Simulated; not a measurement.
How long does CCSD(T) take for TiAlN3H8O3?

TiAlN3H8O3 has 16 atoms, and is taken here as neutral and with spin multiplicity 1. A run at the CCSD(T)/def2-TZVPP level took 31 s, on one NVIDIA H100 GPU and 2 threads of an AMD EPYC 7R13 (Zen 3).

Neighbour distances include: Ti–Al 2.75 Å, Ti–O 1.71 Å, Ti–N 1.87 to 2.09 Å, Al–O 1.72 to 1.83 Å. Single points, run with an electronic-structure code. Settings: def2-TZVPP.

Method     Energy (hartree)  Dipole (D)  Wall time  Hardware                                            Notes
LDA        −1481.17494       3.79        1.8 s      8 threads, Intel Xeon 6975P-C (Granite Rapids)      also forces
PBE-D4     −1486.44000       3.77        2.5 s      8 threads, Intel Xeon 6975P-C (Granite Rapids)      also forces
B97M-V     −1486.84106       3.82        6.7 s      8 threads, Intel Xeon 6975P-C (Granite Rapids)      also forces
r²SCAN-D4  −1486.97344       3.84        3.6 s      8 threads, Intel Xeon 6975P-C (Granite Rapids)      also forces
B3LYP-D4   −1487.27713       3.87        5.2 s      8 threads, Intel Xeon 6975P-C (Granite Rapids)      also forces
PBE0-D4    −1486.46508       3.90        5.1 s      8 threads, Intel Xeon 6975P-C (Granite Rapids)      also forces
ωB97M-V    −1487.00080       3.88        9.5 s      8 threads, Intel Xeon 6975P-C (Granite Rapids)      also forces
PBE-QIDH   −1486.20636       –           6.8 s      8 threads, Intel Xeon 6975P-C (Granite Rapids)
MP2        −1485.35883       –           5.0 s      8 threads, Intel Xeon 6975P-C (Granite Rapids)
CCSD(T)    −1485.45888       –           31 s       1 × NVIDIA H100 + 2 threads, AMD EPYC 7R13 (Zen 3)

At the same numerical settings on the same kind of machine, r²SCAN-D4 took about 1.5 times as long as PBE-D4, and ωB97M-V about 3.9 times. No ratio to PBE-D4 is drawn for PBE-QIDH, MP2 or CCSD(T), since the runs differ in hardware or settings.

The MP2 run was launched with:
    dft run input.yaml --threads 8 --pin off --max-ram 18432MiB --backend cpu --events-out ev --progress --plain --runs-dir out

Each time is the wall time of a single run on a host shared with other jobs, which makes it rough. Other jobs may have used the GPU too. The times of the program are those of a development build of December 2026. Unless noted, its times include a search for a lower state from other starts. The results hold for the settings shown, and need not be converged.
